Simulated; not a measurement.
What HF and r²SCAN cost for C3H8MgSn

C3H8MgSn has 13 atoms, and is taken here as neutral and with spin multiplicity 1. A run at the r²SCAN-D4/def2-SVP level (126 basis functions) needed 7.2 s, on 2 threads of an Intel Xeon at 2.5 GHz (Skylake/Cascade Lake). Every run below took under ten seconds.

Neighbour distances include: Mg–Sn 2.74 Å, Sn–C 2.28 Å, Mg–C 2.57 to 2.69 Å, C–C 1.49 to 1.52 Å. Single points, computed with an electronic-structure code. Each one ran with 2 threads of an Intel Xeon at 2.5 GHz (Skylake/Cascade Lake).

Method     Basis                     Energy (hartree)  Wall time  Notes
r²SCAN-D4  def2-SVP (126 functions)  −533.26895        7.2 s      no search from other starts; core potential
HF         STO-3G (59 functions)     −6277.18296       2.5 s

No ratio is drawn from the two times, since the runs differ in settings.

The r²SCAN-D4/def2-SVP run was launched with:
    dft run input.yaml --threads 2 --pin off --max-ram 4350MiB --events-out events.jsonl --progress --plain --runs-dir runs

Each time is the wall time of a single run on a host shared with other jobs, which makes it rough. The program was a development build of December 2026, and later builds may differ in speed. Unless noted, its times include a search for a lower state from other starts. Results belong to these settings; their convergence is not shown here.
